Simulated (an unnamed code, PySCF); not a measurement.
# How long does PBE0 take for C4H8ClF?

C4H8ClF (SMILES CC(F)CCCl) has 14 atoms, and is taken here as neutral and with spin multiplicity 1. An NMR calculation at the PBE0/pcSseg-1 level (149 basis functions) took 6.9 s in PySCF, on 1 thread of an AMD EPYC 9R45 (Zen 5).

Neighbour distances: C–Cl 1.78 Å, C–F 1.39 Å, C–C 1.52 to 1.53 Å, C–H 1.09 to 1.10 Å. Single points, computed with the unnamed code. Hardware for each run: 2 threads of an Intel Xeon at 2.7 GHz.
- r²SCAN-D4 (def2-SVP, 128 functions; no search from other starts): energy −716.78108 hartree
- HF (STO-3G, 42 functions): energy −706.91460 hartree

Another geometry was used too. Neighbour distances: C–Cl 1.79 Å, C–F 1.39 Å, C–C 1.52 to 1.54 Å, C–H 1.09 to 1.10 Å. NMR calculation, computed with PySCF 2.14.0 (with in-house routines). Settings: pcSseg-1 (149 functions); density fitting. PBE0 took 6.9 s on 1 thread of an AMD EPYC 9R45 (Zen 5). Result: mean C shielding 131.8 ppm, mean H shielding 29.08 ppm, HOMO–LUMO gap 9.37 eV.

The r²SCAN-D4/def2-SVP run was launched with `dft run input.yaml --threads 2 --pin off --max-ram 4350MiB --events-out events.jsonl --progress --plain --runs-dir runs`.

Each time is the wall time of a single run on a shared host, where other jobs can slow it. The unnamed code was a development build of December 2026. Results belong to these settings; their convergence is not shown here.
